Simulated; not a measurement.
# What HF and r²SCAN cost for ZnP2O

ZnP2O has 4 atoms, and is taken here as neutral and with spin multiplicity 1. A run at the r²SCAN-D4/def2-SVP level (81 basis functions) finished in 4.2 s, on 1 thread of an Intel Xeon at 2.5 GHz (Skylake/Cascade Lake). Every run below took under ten seconds.

Neighbour distances: Zn–P 2.45 Å, P–P 2.27 Å, P–O 1.65 Å. Single points, computed with an electronic-structure code. Each run used 1 thread of an Intel Xeon at 2.5 GHz (Skylake/Cascade Lake).

| Method | Basis | Energy (hartree) | Wall time | Notes |
| --- | --- | --- | --- | --- |
| r²SCAN-D4 | def2-SVP (81 functions) | −2536.63261 | 4.2 s | no search from other starts |
| HF | STO-3G (41 functions) | −2504.90363 | 4.5 s |  |

No cost ratio is given, since the runs differ in settings.

The r²SCAN-D4/def2-SVP run was launched with `dft run input.yaml --threads 1 --pin off --max-ram 2610MiB --events-out events.jsonl --progress --plain --runs-dir runs`.

Each time is the wall time of a single run on a shared host, where other jobs can slow it. The times of the program are those of a development build of December 2026. Unless noted, its times include a search for a lower state from other starts. Results belong to these settings; their convergence is not shown here.
